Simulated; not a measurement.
# CH4GeSn at 2 levels of theory: results, times and hardware

CH4GeSn (SMILES [CH3][Sn]#[GeH]) has 7 atoms, and is taken here as neutral and with spin multiplicity 3, which need not be its ground state. A run at the r²SCAN-D4/def2-SVP level (92 basis functions) finished in 3.9 s, on 2 threads of an Intel Xeon at 2.7 GHz.

Neighbour distances: Sn–Ge 2.62 Å, Sn–C 2.25 Å, Ge–H 1.61 Å, C–H 1.09 Å. Single points, computed with an electronic-structure code. Settings: unrestricted. Each one ran with 2 threads of an Intel Xeon at 2.7 GHz.

| Method | Basis | Energy (hartree) | Wall time | Notes |
| --- | --- | --- | --- | --- |
| r²SCAN-D4 | def2-SVP (92 functions) | −2331.51258 | 3.9 s | no search from other starts; core potential |
| HF | STO-3G (54 functions) | −8054.69187 | 7.2 s |  |

No cost ratio is given, since the runs differ in settings. ⟨S²⟩ of the unrestricted determinant reaches 2.30, against 2.00 for a pure spin state.

The r²SCAN-D4/def2-SVP run was launched with `dft run input.yaml --threads 2 --pin off --max-ram 4350MiB --events-out events.jsonl --progress --plain --runs-dir runs`.

Each time is the wall time of a single run on a host shared with other jobs, which makes it rough. The program was a development build of December 2026, and later builds may differ in speed. Unless noted, its times include a search for a lower state from other starts. Results belong to these settings; their convergence is not shown here.
